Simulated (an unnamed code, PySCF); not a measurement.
GeH2O: results and run times by method

GeH2O has 4 atoms, and is taken here as neutral and with spin multiplicity 3, which need not be its ground state. A run at the CCSDT(Q)/cc-pVTZ level (101 basis functions) took 20 s in the unnamed code, on one NVIDIA H100 GPU and 2 threads of an AMD EPYC 7R13 (Zen 3). Every run below took under five minutes.

Neighbour distances: Ge–O 1.63 Å, Ge–H 1.54 Å. Single points, computed with the unnamed code. Settings: cc-pVTZ (101 functions); unrestricted.

Method    Energy (hartree)  Correlation energy (hartree)  Wall time  Hardware                                            Notes
LDA       −2149.62313       –                             1.7 s      1 × NVIDIA H100 + 2 threads, AMD EPYC 7R13 (Zen 3)
PBE       −2152.94456       –                             1.7 s      1 × NVIDIA H100 + 2 threads, AMD EPYC 7R13 (Zen 3)
r²SCAN    −2153.29920       –                             2.0 s      1 × NVIDIA H100 + 2 threads, AMD EPYC 7R13 (Zen 3)
HF        −2151.34292       –                             6.0 s      1 thread, AMD EPYC 7R13 (Zen 3)
B3LYP     −2153.38823       –                             1.8 s      1 × NVIDIA H100 + 2 threads, AMD EPYC 7R13 (Zen 3)
PBE0      −2152.99638       –                             1.6 s      1 × NVIDIA H100 + 2 threads, AMD EPYC 7R13 (Zen 3)
ωB97M-V   −2153.19260       –                             3.6 s      1 × NVIDIA H100 + 2 threads, AMD EPYC 7R13 (Zen 3)
B2PLYP    −2152.87288       –                             2.5 s      1 × NVIDIA H100 + 2 threads, AMD EPYC 7R13 (Zen 3)  15 frozen orbitals
RPA@PBE   −2151.83464       −0.55834                      3.2 s      1 × NVIDIA H100 + 2 threads, AMD EPYC 7R13 (Zen 3)  15 frozen orbitals
CCSD(T)   −2151.67373       −0.33079                      6.0 s      1 × NVIDIA H100 + 2 threads, AMD EPYC 7R13 (Zen 3)  15 frozen orbitals
CCSDT(Q)  −2151.67569       −0.33274                      20 s       1 × NVIDIA H100 + 2 threads, AMD EPYC 7R13 (Zen 3)  15 frozen orbitals

No ratio to PBE is drawn for the higher levels, because of searches for a lower state. CCSDT(Q) lies 1.96 millihartree below CCSD(T).

Another geometry was used too. Neighbour distances: Ge–O 1.57 Å, Ge–H 1.52 to 1.53 Å. Single points, run with PySCF 2.14.0. Settings: unrestricted.

Method   Basis                    Energy (hartree)  Correlation energy (hartree)  Dipole (D)  Hardware                   Notes
PBE      cc-pVTZ (101 functions)  −2152.93045       –                             1.49        1 thread, Arm Neoverse V2
r²SCAN   cc-pVTZ (101 functions)  −2153.28520       –                             1.23        1 thread, Arm Neoverse V2
B3LYP    cc-pVTZ (101 functions)  −2153.37331       –                             1.23        1 thread, Arm Neoverse V2
B2PLYP   cc-pVTZ (101 functions)  −2152.88486       –                             –           1 thread, Arm Neoverse V2  10 frozen orbitals
MP2      STO-3G (25 functions)    −2126.68616       −0.04742                      –           1 thread, Arm Neoverse V1  10 frozen orbitals
CISD     STO-3G (25 functions)    −2126.70721       −0.06847                      –           1 thread, Arm Neoverse V1  10 frozen orbitals
CCSD(T)  cc-pVTZ (101 functions)  −2151.74042       −0.41420                      –           1 thread, Arm Neoverse V2  10 frozen orbitals
CCSDT    STO-3G (25 functions)    −2126.71237       −0.07363                      –           1 thread, Arm Neoverse V1  10 frozen orbitals

The geometry is the same as just above. Single points, computed with the unnamed code. Settings: STO-3G (25 functions); unrestricted. Each one ran with 1 thread of an Arm Neoverse V1.

Method   Energy (hartree)  Wall time  Notes
PBE      −2127.84940       2.6 s
full CI  −2126.71246       9.6 s      10 frozen orbitals

No cost ratio is given, because of searches for a lower state.

The CCSDT(Q)/cc-pVTZ run was launched with:
    dft run in.yaml --threads 2 --pin off --events-out ev --progress --plain --max-ram 23808MiB --backend cuda --devices 0, --max-vram 18GiB

Times are wall-clock times, each measured once on a shared host, where other jobs can slow it. Other jobs may have used the GPU too. The unnamed code was a development build of December 2026, and later builds may differ in speed. Unless noted, its times include a search for a lower state from other starts. Results belong to these settings; their convergence is not shown here.
